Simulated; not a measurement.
# Timings for GaBH4O: PBE, CCSD(T) and more

GaBH4O has 7 atoms, and is taken here with a charge of +1 and with spin multiplicity 2. A run at the CCSD(T)/def2-TZVPP level (166 basis functions) needed 4.8 min, on 2 threads of an Arm Neoverse N1.

Neighbour distances: Ga–O 1.79 Å, B–O 1.33 Å, Ga–H 1.56 Å, B–H 1.21 Å. Single points, run with an electronic-structure code. Settings: unrestricted. Each one ran with 2 threads of an Arm Neoverse N1.

| Method | Basis | Energy (hartree) | Correlation energy (hartree) | Wall time | Notes |
| --- | --- | --- | --- | --- | --- |
| PBE-D4 | def2-TZVPP (166 functions) | −2026.62987 | – | 15 s |  |
| r²SCAN-D4 | def2-TZVPP (166 functions) | −2026.98109 | – | 32 s |  |
| B3LYP-D4 | def2-TZVPP (166 functions) | −2027.11023 | – | 42 s |  |
| PBE0-D4 | def2-TZVPP (166 functions) | −2026.66823 | – | 21 s |  |
| ωB97M-V | def2-TZVPP (166 functions) | −2026.88790 | – | 44 s |  |
| B2PLYP | def2-TZVPP (166 functions) | −2026.59767 | – | 28 s | 11 frozen orbitals |
| MP2 | def2-QZVPP (323 functions) | −2025.70088 | −0.78367 | 2.2 min | 11 frozen orbitals |
| CCSD(T) | def2-TZVPP (166 functions) | −2025.44556 | −0.57534 | 4.8 min | 11 frozen orbitals |

No ratio to PBE-D4/def2-TZVPP is drawn for the higher levels, because of different settings or searches for a lower state.

The CCSD(T)/def2-TZVPP run was launched with `dft run in.yaml --threads 2 --pin off --events-out ev --progress --plain --max-ram 4352MiB`.

Each time is the wall time of a single run on a shared host, where other jobs can slow it. The times of the program are those of a development build of December 2026. Unless noted, its times include a search for a lower state from other starts. Results belong to these settings; their convergence is not shown here.
